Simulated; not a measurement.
# How long does HSE06 take for Ga3BAs4?

The system is a periodic cell of composition Ga3BAs4. A run at the HSE06 level (64 atoms, 1×1×1 shifted k mesh) needed 97 s, on one NVIDIA H100 GPU and 4 threads of an AMD EPYC 7R13 (Zen 3). Every run below took under five minutes.

Cell: 64 atoms, edges of 10.858 Å, angles of 90°, 20.00 Å³ per atom. Single point with forces, populations and analysis of states, computed with an electronic-structure code. Settings: plane waves to 420 eV with PAW; a 1×1×1 shifted k mesh; no spin polarisation; symmetry off. HSE06 took 97 s on one NVIDIA H100 GPU and 4 threads of an AMD EPYC 7R13 (Zen 3). Result: gap 2.14 eV, largest force 0.071 eV/Å.

Starting cell: 64 atoms, space group P1, edges of 10.874 Å, angles of 90°, 20.09 Å³ per atom. Relaxation of the atoms and part of the cell, computed with an electronic-structure code. Further output: populations. Settings: plane waves to 420 eV with PAW; a 1×1×1 shifted k mesh; no spin polarisation; symmetry off. PBEsol took 32 s on one NVIDIA H100 GPU and 4 threads of an AMD EPYC 7R13 (Zen 3). Result: relaxed volume 20.00 Å³/atom, gap 1.29 eV.

The HSE06 run was launched with `dft run in.yaml --threads 4 --pin off --max-ram 61750MiB --runs-dir r --events-out ev --progress --plain --backend cuda --devices 0, --max-vram 37GiB`.

Each time is the wall time of a single run on a host shared with other jobs, which makes it rough. Other jobs may have used the GPU too. The program was a development build of December 2026, and later builds may differ in speed. Gaps are read on the k mesh, which can miss the band edges. Results belong to these settings; their convergence is not shown here.
